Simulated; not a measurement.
# CH4OSi2: results and run times by method

CH4OSi2 (SMILES O=[Si]=C[SiH3]) has 8 atoms, and is taken here as neutral and with spin multiplicity 1. A run at the CCSD(T)/def2-TZVPP level (202 basis functions) needed 17 s, on 2 threads of an AMD EPYC 9R45 (Zen 5). Every run below took under a minute.

Neighbour distances: Si–O 1.51 Å, Si–C 1.68 to 1.84 Å, Si–H 1.49 to 1.50 Å, C–H 1.08 Å. Single points, computed with an electronic-structure code. Settings: def2-TZVPP (202 functions). Each one ran with 2 threads of an AMD EPYC 9R45 (Zen 5).

| Method | Energy (hartree) | Correlation energy (hartree) | HOMO–LUMO gap (eV) | Wall time | Notes |
| --- | --- | --- | --- | --- | --- |
| PBE-D4 | −694.31327 | – | – | 0.80 s |  |
| r²SCAN-D4 | −694.62466 | – | – | 1.4 s |  |
| B3LYP-D4 | −694.79139 | – | – | 1.0 s |  |
| PBE0-D4 | −694.36325 | – | 5.02 | 1.1 s |  |
| ωB97M-V | −694.65364 | – | – | 3.0 s |  |
| CCSD(T) | −693.62657 | −0.69505 | – | 17 s | 12 frozen orbitals |

At the same numerical settings on the same kind of machine, ωB97M-V took about 2.2 times as long as r²SCAN-D4, and CCSD(T) about 13 times.

The CCSD(T) run was launched with `dft run in.yaml --threads 2 --pin off --events-out ev --progress --plain --max-ram 4352MiB`.

Times are wall-clock times, each measured once on a shared host, where other jobs can slow it. The times of the program are those of a development build of December 2026. Unless noted, its times include a search for a lower state from other starts. The results hold for the settings shown, and need not be converged.
